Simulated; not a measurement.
RbYP2O7: results and run times by method

The system is a periodic cell of composition RbYP2O7. A run at the r²SCAN level (44 atoms, 4×3×3 k mesh) took 2.6 min, on 4 threads of an Arm Neoverse V1.

Starting cell: 44 atoms, space group P2_1/c, edges of 7.706, 10.927 and 8.649 Å, angles of 90°, 105.3° and 90°, 15.96 Å³ per atom. Relaxation of the atoms, computed with an electronic-structure code. Further output: populations, fields on a grid and field gradients. Settings: plane waves to 420 eV with PAW; a 4×3×3 k mesh; no spin polarisation. PBE took 6.6 min on 4 threads of an Arm Neoverse V1. Result: gap 5.22 eV.

Cell: 44 atoms, space group P2_1/c, edges of 7.706, 10.927 and 8.649 Å, angles of 90°, 105.3° and 90°, 15.96 Å³ per atom. Single point with forces, stress, populations, fields on a grid and field gradients, run with an electronic-structure code. Settings: plane waves to 500 eV with PAW; a 4×3×3 k mesh; no spin polarisation. r²SCAN took 2.6 min on 4 threads of an Arm Neoverse V1. Result: gap 5.82 eV, pressure −1.7 GPa, largest force 0.663 eV/Å.

The forces show that the atoms are well away from equilibrium.

The r²SCAN run was launched with:
    dft run input.yaml --threads 4 --pin off --max-ram 8192MiB --backend cpu --events-out ev --progress --plain --runs-dir out

Each time is the wall time of a single run on a shared host, where other jobs can slow it. The program was a development build of December 2026, and later builds may differ in speed. Gaps are read on the k mesh, which can miss the band edges. Results belong to these settings; their convergence is not shown here.
